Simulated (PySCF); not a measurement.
# Timings for NHOF: HF, CCSD(T) and more

NHOF (SMILES O=[NH+]F) has 4 atoms, and is taken here with a charge of +1 and with spin multiplicity 1. A run at the CCSD(T)/ma-def2-TZVP level (111 basis functions) took 53 s in PySCF, on 1 thread of an Arm Neoverse V1. Every run below took under a minute.

Neighbour distances: N–F 1.30 Å, N–O 1.13 Å, N–H 1.06 Å. Single points, run with PySCF 2.14.0 (with in-house routines). Each run used 1 thread of an Arm Neoverse V1.
- HF (ma-def2-TZVP, 111 functions; density fitting): 0.35 s; energy −228.93848 hartree, HOMO–LUMO gap 17.42 eV
- B3LYP-D3(BJ) (def2-TZVP, 99 functions; density fitting): 0.96 s; energy −230.02551 hartree, HOMO–LUMO gap 6.81 eV
- MP2 (ma-def2-TZVP, 111 functions; 3 frozen orbitals): 2.1 s; energy −229.61850 hartree, correlation energy −0.67990 hartree
- CCSD(T) (ma-def2-TZVP, 111 functions; 3 frozen orbitals): 53 s; energy −229.64951 hartree, correlation energy −0.71091 hartree

No ratio to HF/ma-def2-TZVP is drawn for B3LYP-D3(BJ)/def2-TZVP, MP2/ma-def2-TZVP or CCSD(T)/ma-def2-TZVP, since the runs differ in settings. MP2/ma-def2-TZVP gives 96 % of the correlation energy of CCSD(T)/ma-def2-TZVP.

Each time is the wall time of a single run on a host shared with other jobs, which makes it rough. The results hold for the settings shown, and need not be converged.
